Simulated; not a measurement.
# CH4GeN at 6 levels of theory: results, times and hardware

CH4GeN (SMILES [CH+]=[N][GeH3]) has 7 atoms, and is taken here with a charge of +1 and with spin multiplicity 1. A run at the CCSD(T)/def2-TZVPP level (166 basis functions) needed 42 s, on 2 threads of an Arm Neoverse V1.

Neighbour distances: Ge–N 1.98 Å, C–N 1.14 Å, Ge–H 1.52 Å, C–H 1.08 Å. Single points, run with an electronic-structure code. Settings: def2-TZVPP (166 functions). Each one ran with 2 threads of an Arm Neoverse V1.
- PBE-D4: 1.8 s; energy −2171.56360 hartree
- r²SCAN-D4: 3.3 s; energy −2171.93154 hartree
- B3LYP-D4: 2.5 s; energy −2172.05599 hartree
- PBE0-D4: 2.3 s; energy −2171.62150 hartree, HOMO–LUMO gap 8.76 eV
- ωB97M-V: 8.0 s; energy −2171.84301 hartree
- CCSD(T) (11 frozen orbitals): 42 s; energy −2170.41641 hartree, correlation energy −0.62947 hartree

On like hardware and at like settings, r²SCAN-D4 took about 1.9 times as long as PBE-D4, ωB97M-V about 4.6 times and CCSD(T) about 24 times.

The CCSD(T) run was launched with `dft run in.yaml --threads 2 --pin off --events-out ev --progress --plain --max-ram 4352MiB`.

Times are wall-clock times, each measured once on a shared host, where other jobs can slow it. The times of the program are those of a development build of December 2026. Unless noted, its times include a search for a lower state from other starts. Results belong to these settings; their convergence is not shown here.
